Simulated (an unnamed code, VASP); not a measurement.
Ga2PN: results and run times by method

The system is a crystal of composition Ga2PN. A run at the HSE06 level (8 atoms, 4×4×4 k mesh) finished in 3.4 min in the unnamed code, on 4 threads of an Arm Neoverse V1.

Cell: 8 atoms, space group Pmc2_1, edges of 3.513, 6.087 and 5.757 Å, angles of 90°, 15.39 Å³ per atom. Single points with forces, stress and bands on a path, run with the unnamed code. Settings: no spin polarisation. Each run used 4 threads of an Arm Neoverse V1.

Method  Basis        k mesh  Gap (eV)  Pressure (GPa)  Largest force (eV/Å)  Wall time  Notes
PBE     PAW, 420 eV  8×4×4   0.23      3.7             0.065                 17 s
r²SCAN  PAW, 500 eV  8×4×4   0.55      0.0             0.003                 23 s
HSE06   PAW, 420 eV  4×4×4   1.07      0.4             0.107                 3.4 min
PBE0    PAW, 420 eV  4×4×4   1.74      0.2             0.095                 3.5 min    also fields on a grid

No ratio to PBE is drawn for r²SCAN, HSE06 or PBE0, since the runs differ in settings.

Starting cell: 8 atoms, space group Pmc2_1, edges of 3.550, 6.159 and 5.810 Å, angles of 90°, 15.88 Å³ per atom. Relaxation of cell and atoms, run with VASP 6.6.1. Settings: plane waves to 660 eV with PAW (Ga_d, N, P); a 6×4×4 k mesh; no spin polarisation; r²SCAN with 1 MPI rank on an AMD EPYC (Zen 5). Result: relaxed volume 15.42 Å³/atom, gap 0.56 eV.

r²SCAN includes a first relaxation with PBE.

The HSE06 run was launched with:
    dft run input.yaml --threads 4 --pin off --max-ram 6451MiB --backend cpu --events-out ev --progress --plain --runs-dir out

Each time is the wall time of a single run on a host shared with other jobs, which makes it rough. The unnamed code was a development build of December 2026, and later builds may differ in speed. Gaps are read on the k mesh, which can miss the band edges. The results hold for the settings shown, and need not be converged.
